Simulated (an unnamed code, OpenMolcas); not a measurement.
# The cost of calculations on C4H8N2Ni

C4H8N2Ni (SMILES CC#[N]->[NiH2]<-[N]#CC) has 15 atoms, and is taken here as neutral and with spin multiplicity 3, which need not be its ground state. A run at the r²SCAN50-D4/def2-mTZVPP level (197 basis functions) needed 60 s in the unnamed code, on 4 threads of an Arm Neoverse V1.

Neighbour distances include: Ni–N 1.88 to 1.95 Å, C–N 1.15 Å, C–C 1.43 Å, Ni–H 1.54 Å. Single point, computed with OpenMolcas 26.06. Settings: ANO-RCC-MB (56 functions); restricted open-shell; DKH2; HF. Result: energy −1783.72744 hartree, dipole 9.45 D.

Another geometry was used too. Neighbour distances include: Ni–N 1.82 to 1.86 Å, C–N 1.10 to 1.16 Å, C–C 1.45 to 1.54 Å, Ni–H 1.45 to 1.52 Å. The geometry need not be a minimum. Single point with forces, run with the unnamed code. Settings: def2-mTZVPP (197 functions); unrestricted; no search from other starts. r²SCAN50-D4 took 60 s on 4 threads of an Arm Neoverse V1. Result: energy −1774.64730 hartree, dipole 9.44 D.

The r²SCAN50-D4/def2-mTZVPP run was launched with `dft run in.yaml --threads 4 --pin off --events-out ev --progress --plain --max-ram 4787MiB`.

Times are wall-clock times, each measured once on a host shared with other jobs, which makes it rough. The times of the unnamed code are those of a development build of December 2026. The results hold for the settings shown, and need not be converged.
